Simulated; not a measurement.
# The cost of calculations on Sc2AuCu

The system is a crystal of composition Sc2AuCu. A relaxation of cell and atoms at the r²SCAN level (4 atoms, 12×12×12 k mesh) finished in 46 s, on 1 thread of an Intel Xeon 6975P-C (Granite Rapids). Every run below took under a minute.

Starting cell: 4 atoms, space group Fm-3m, edges of 4.697 Å, angles of 60°, 18.32 Å³ per atom. Relaxations of cell and atoms, run with an electronic-structure code. Settings: a 12×12×12 k mesh; no spin polarisation.

| Method | Basis | Relaxed volume (Å³/atom) | Gap (eV) | Wall time | Hardware |
| --- | --- | --- | --- | --- | --- |
| PBE | PAW, 420 eV | 18.63 | none | 52 s | 1 thread, Arm Neoverse V1 |
| r²SCAN | PAW, 500 eV | 18.24 | none | 46 s | 1 thread, Intel Xeon 6975P-C (Granite Rapids) |

No ratio is drawn from the two times, since the runs differ in hardware and settings.

The r²SCAN run was launched with `dft run input.yaml --threads 1 --pin off --max-ram 2560MiB --backend cpu --events-out ev --progress --plain --runs-dir out`.

Each time is the wall time of a single run on a host shared with other jobs, which makes it rough. The times of the program are those of a development build of December 2026. The results hold for the settings shown, and need not be converged.
